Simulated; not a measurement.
# GaAsH6O3: results and run times by method

GaAsH6O3 (SMILES [OH][Ga-]([OH])([OH])[AsH3+]) has 11 atoms, and is taken here as neutral and with spin multiplicity 3, which need not be its ground state. A run at the PBE0/def2-SVPD level (193 basis functions) needed 4.8 min, on 2 threads of an Intel Xeon Platinum 8259CL (Cascade Lake).

Neighbour distances: Ga–As 2.70 Å, Ga–O 1.79 Å, As–H 1.51 Å, O–H 0.96 Å. Single point, run with an electronic-structure code. Settings: def2-SVPD (193 functions); unrestricted. PBE0 took 4.8 min on 2 threads of an Intel Xeon Platinum 8259CL (Cascade Lake). Result: energy −4388.43310 hartree.

Another geometry was used too. Neighbour distances: Ga–As 2.82 Å, Ga–O 1.74 to 1.75 Å, As–H 1.49 to 1.51 Å, O–H 0.95 Å. Single point, computed with an electronic-structure code. Settings: def2-SVP (136 functions); unrestricted; no search from other starts. r²SCAN-D4 took 6.9 s on 2 threads of an Intel Xeon Platinum 8259CL (Cascade Lake). Result: energy −4389.05070 hartree.

The PBE0/def2-SVPD run was launched with `dft run input.yaml --threads 2 --pin off --max-ram 6090MiB --events-out events.jsonl --progress --plain --runs-dir runs`.

Times are wall-clock times, each measured once on a shared host, where other jobs can slow it. The times of the program are those of a development build of December 2026. Unless noted, its times include a search for a lower state from other starts. The results hold for the settings shown, and need not be converged.
